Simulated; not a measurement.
# Zn16O15Cl: results and run times by method

The system is a supercell of composition Zn16O15Cl with a charge of +1 per cell. A run at the B3LYP level (32 atoms, 1×1×1 shifted k mesh) took 24 s, on 8 threads of an AMD EPYC 7R13 (Zen 3), building on an earlier run. Every run below took under a minute.

Cell: 32 atoms, edges of 6.560, 6.560 and 10.588 Å, angles of 90°, 90° and 120°, 12.33 Å³ per atom. Single points with forces, run with an electronic-structure code. Settings: plane waves to 420 eV with PAW (an earlier set); a 1×1×1 shifted k mesh; no spin polarisation; started from an earlier run. Hardware for each run: 8 threads of an AMD EPYC 7R13 (Zen 3).

| Method | Gap (eV) | Largest force (eV/Å) | Wall time | Notes |
| --- | --- | --- | --- | --- |
| PBE | 3.31 | 0.016 | 2.1 s | also populations and analysis of states |
| B3LYP | 5.47 | 0.177 | 24 s |  |

No cost ratio is given, since the runs differ in settings. From PBE to B3LYP the gap goes from 3.31 to 5.47 eV. At one k point in this cell, the results of B3LYP may be off.

The B3LYP run was launched with `dft run input.yaml --threads 8 --pin off --max-ram 18841MiB --backend cpu --events-out ev --progress --plain --runs-dir out`.

Times are wall-clock times, each measured once on a shared host, where other jobs can slow it. The times of the program are those of a development build of December 2026. Gaps lie between the cell's highest filled and lowest empty level on the k mesh. The 1×1×1 mesh is coarse, and a denser one would cost more. The results hold for the settings shown, and need not be converged.
